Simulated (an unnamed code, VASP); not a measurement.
The cost of calculations on Mg2OsH6

The system is a crystal of composition Mg2OsH6. A relaxation of cell and atoms at the r²SCAN+rVV10 level (9 atoms, 8×8×4 k mesh) needed 15 min in VASP, with 1 MPI rank on an AMD EPYC (Zen 5).

Starting cell: 9 atoms, space group P4/mmm, edges of 3.335, 3.335 and 6.603 Å, angles of 90°, 8.16 Å³ per atom. Relaxation of cell and atoms, run with VASP 6.6.1. Settings: plane waves to 660 eV with PAW (H, Mg, Os); an 8×8×4 k mesh; no spin polarisation. r²SCAN+rVV10 took 15 min with 1 MPI rank on an AMD EPYC (Zen 5). Result: relaxed volume 8.18 Å³/atom, no gap.

The time of r²SCAN+rVV10 includes a first relaxation with PBE, which took 2.3 min.

Starting cell: 9 atoms, space group P4/mmm, edges of 3.342, 3.342 and 6.538 Å, angles of 90°, 8.11 Å³ per atom. Relaxation of cell and atoms, run with the unnamed code. Settings: plane waves to 420 eV with PAW; a 6×6×4 k mesh; no spin polarisation; PBEsol. Result: relaxed volume 8.16 Å³/atom, no gap.

Each step of the r²SCAN+rVV10 run was launched with:
    mpirun -np 1 vasp_std > vasp.out

Times are wall-clock times, each measured once on a shared host, where other jobs can slow it. The unnamed code was a development build of December 2026. The results hold for the settings shown, and need not be converged.
